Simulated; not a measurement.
# Timings for LiSiNH5: PBE, CCSD(T) and more

LiSiNH5 has 8 atoms, and is taken here with a charge of +1 and with spin multiplicity 1. A run at the CCSD(T)/def2-TZVPPD level (192 basis functions) needed 30 s, on 2 threads of an Arm Neoverse V1. Every run below took under a minute.

Neighbour distances: Si–N 1.81 Å, Li–N 1.95 Å, Si–H 1.48 Å, N–H 1.02 Å. Single points, computed with an electronic-structure code. Each one ran with 2 threads of an Arm Neoverse V1.

| Method | Basis | Energy (hartree) | Correlation energy (hartree) | HOMO–LUMO gap (eV) | Wall time | Notes |
| --- | --- | --- | --- | --- | --- | --- |
| PBE-D4 | def2-TZVPPD (192 functions) | −354.39090 | – | – | 2.1 s |  |
| revPBE-D4 | def2-TZVPPD (192 functions) | −354.57041 | – | – | 2.3 s |  |
| B97M-V | def2-TZVPPD (192 functions) | −354.58190 | – | – | 10 s |  |
| r²SCAN-D4 | def2-TZVPPD (192 functions) | −354.57730 | – | – | 4.2 s |  |
| HF | STO-3G (24 functions) | −349.51481 | – | – | 0.10 s |  |
| B3LYP-D4 | def2-TZVPPD (192 functions) | −354.68234 | – | – | 3.3 s |  |
| PBE0-D4 | def2-TZVPPD (192 functions) | −354.43358 | – | 8.14 | 2.7 s |  |
| ωB97M-V | def2-TZVPPD (192 functions) | −354.57865 | – | – | 9.5 s |  |
| B2PLYP | def2-TZVPPD (192 functions) | −354.47021 | – | – | 4.8 s | 6 frozen orbitals |
| MP2 | def2-QZVPPD (339 functions) | −354.06363 | −0.40817 | – | 13 s | 6 frozen orbitals |
| CCSD(T) | def2-TZVPPD (192 functions) | −354.07547 | −0.43218 | – | 30 s | 6 frozen orbitals |

With matching settings and hardware, ωB97M-V/def2-TZVPPD took about 4.5 times as long as PBE-D4/def2-TZVPPD, B2PLYP/def2-TZVPPD about 2.3 times and CCSD(T)/def2-TZVPPD about 14 times. No ratio to PBE-D4/def2-TZVPPD is drawn for MP2/def2-QZVPPD, since the runs differ in settings.

The CCSD(T)/def2-TZVPPD run was launched with `dft run in.yaml --threads 2 --pin off --events-out ev --progress --plain --max-ram 5222MiB`.

Times are wall-clock times, each measured once on a host shared with other jobs, which makes it rough. The times of the program are those of a development build of December 2026. Unless noted, its times include a search for a lower state from other starts. The results hold for the settings shown, and need not be converged.
